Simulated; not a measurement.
# How long does CCSD(T) take for B3H3?

B3H3 has 6 atoms, and is taken here with a charge of −1 and with spin multiplicity 4, which need not be its ground state. A run at the CCSD(T)/def2-TZVPPD level (162 basis functions) took 33 s, on 4 threads of an Arm Neoverse V1, building on an earlier run.

Neighbour distances: B–B 1.62 to 2.01 Å, B–H 1.20 to 1.21 Å. Single points, run with an electronic-structure code. Settings: unrestricted; no search from other starts; started from an earlier run. Each run used 4 threads of an Arm Neoverse V1.

| Method | Basis | Energy (hartree) | Correlation energy (hartree) | Wall time | Notes |
| --- | --- | --- | --- | --- | --- |
| PBE-D4 | def2-TZVPD (138 functions) | −76.08413 | – | 1.4 s |  |
| revPBE-D4 | def2-TZVPD (138 functions) | −76.20915 | – | 1.3 s |  |
| r²SCAN-D4 | def2-TZVPD (138 functions) | −76.16568 | – | 2.5 s |  |
| B3LYP-D4 | def2-TZVPD (138 functions) | −76.22899 | – | 1.5 s |  |
| PBE0-D4 | def2-TZVPD (138 functions) | −76.10211 | – | 1.4 s |  |
| r²SCANh-D4 | def2-TZVPD (138 functions) | −76.16370 | – | 2.6 s |  |
| MP2 | def2-TZVPD (138 functions) | −75.92278 | −0.26924 | 0.80 s | 3 frozen orbitals |
| RPA@PBE | def2-TZVPD (138 functions) | −76.16948 | −0.54663 | 1.8 s | 3 frozen orbitals |
| CCSD(T) | def2-TZVPPD (162 functions) | −75.98637 | −0.33239 | 33 s | 3 frozen orbitals |

No ratio to PBE-D4/def2-TZVPD is drawn for the higher levels, because of different settings or a start from an earlier run. The highest filled level lies above zero in at least one run, where the extra charge is then held only by the finite basis.

The CCSD(T)/def2-TZVPPD run was launched with `dft run in.yaml --threads 4 --pin off --events-out ev --progress --plain --max-ram 3916MiB`.

Times are wall-clock times, each measured once on a shared host, where other jobs can slow it. The program was a development build of December 2026, and later builds may differ in speed. The results hold for the settings shown, and need not be converged.
